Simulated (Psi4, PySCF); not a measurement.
# How long does MP2 take for SiNH2F2?

SiNH2F2 has 6 atoms, and is taken here with a charge of +1 and with spin multiplicity 1. A run at the MP2/def2-SVPD level (106 basis functions) finished in 2.3 s in Psi4, on 1 thread of an Intel Xeon Platinum 8488C (Sapphire Rapids).

Neighbour distances: Si–F 1.58 to 1.59 Å, Si–N 1.73 Å, Si–H 1.47 Å, N–H 1.02 Å. Single point, computed with PySCF 2.14.0. Settings: cc-pVDZ (70 functions); B2PLYP (8 frozen orbitals). Result: energy −544.41948 hartree.

Another geometry was used too. Neighbour distances: Si–F 1.63 Å, Si–N 1.75 Å, Si–H 1.46 Å, N–H 1.03 Å. Single point, run with Psi4 1.11. Settings: def2-SVPD (106 functions); density fitting; density fitting for correlation. MP2 (8 frozen orbitals) took 2.3 s on 1 thread of an Intel Xeon Platinum 8488C (Sapphire Rapids). Result: energy −543.39276 hartree, correlation energy −0.60444 hartree.

The MP2/def2-SVPD run was launched with `psi4 -n 1 calc.dat calc.out`.

Each time is the wall time of a single run on a shared host, where other jobs can slow it. Results belong to these settings; their convergence is not shown here.
